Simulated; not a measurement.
# BPNH7O2: results and run times by method

BPNH7O2 has 12 atoms, and is taken here as neutral and with spin multiplicity 1. A geometry optimisation at the PBE0-D4/def2-mTZVP level (129 basis functions) needed 66 s, on 4 threads of an Arm Neoverse V1.

Neighbour distances at the start include: B–O 1.38 to 1.40 Å, B–N 1.41 Å, P–H 1.42 Å, O–H 0.96 Å. No bond of normal length joins BNH4O2 and PH3, which come within 2.22 Å. Geometry optimisation, computed with an electronic-structure code. Settings: def2-mTZVP (129 functions). PBE0-D4 took 66 s on 4 threads of an Arm Neoverse V1. Result: energy −575.44515 hartree, dipole 2.83 D.

Neighbour distances at the start include: B–O 1.37 to 1.38 Å, B–N 1.49 Å, P–H 1.43 to 1.44 Å, O–H 0.97 Å. No bond of normal length joins BNH4O2 and PH3, which come within 2.27 Å. Geometry optimisation, run with an electronic-structure code. Settings: def2-SVP (109 functions). PBE took 48 s on 4 threads of an Arm Neoverse V1. Result: energy −575.02881 hartree, dipole 2.05 D.

The PBE0-D4/def2-mTZVP run was launched with `dft run input.yaml --threads 4 --pin off --max-ram 5120MiB --backend cpu --events-out ev --progress --plain --runs-dir out`.

Each time is the wall time of a single run on a host shared with other jobs, which makes it rough. The times of the program are those of a development build of December 2026. Unless noted, its times include a search for a lower state from other starts. The results hold for the settings shown, and need not be converged.
